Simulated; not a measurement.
# What PBE and HSE06 cost for Li15Nb16O47F

The system is a supercell of composition Li15Nb16O47F. A run at the HSE06 level (79 atoms, 1×1×1 k mesh) took 58 s, on 8 threads of an Intel Xeon Platinum 8375C (Ice Lake), building on an earlier run. Every run below took under a minute.

Cell: 79 atoms, edges of 11.101 Å, angles of 55.7°, 11.04 Å³ per atom. Single points with forces, computed with an electronic-structure code. Settings: no spin polarisation. Each run used 8 threads of an Intel Xeon Platinum 8375C (Ice Lake).
- PBE (plane waves to 420 eV with PAW (an earlier set); 2×2×2 shifted mesh; started from an earlier run; also populations and analysis of states): 40 s; gap 3.43 eV, largest force 0.200 eV/Å
- r²SCAN (plane waves to 500 eV with PAW (an earlier set); 1×1×1 mesh): 15 s; gap 3.83 eV, largest force 0.174 eV/Å
- HSE06 (plane waves to 420 eV with PAW (an earlier set); 1×1×1 mesh; started from an earlier run; also populations and analysis of states): 58 s; gap 4.88 eV, largest force 0.549 eV/Å

No ratio to PBE is drawn for r²SCAN or HSE06, since the runs differ in settings.

The HSE06 run was launched with `dft run input.yaml --threads 8 --pin off --max-ram 19783MiB --backend cpu --events-out ev --progress --plain --runs-dir out`.

Each time is the wall time of a single run on a host shared with other jobs, which makes it rough. The times of the program are those of a development build of December 2026. Gaps lie between the cell's highest filled and lowest empty level on the k mesh. The 1×1×1 mesh is coarse, and a denser one would cost more. Results belong to these settings; their convergence is not shown here.
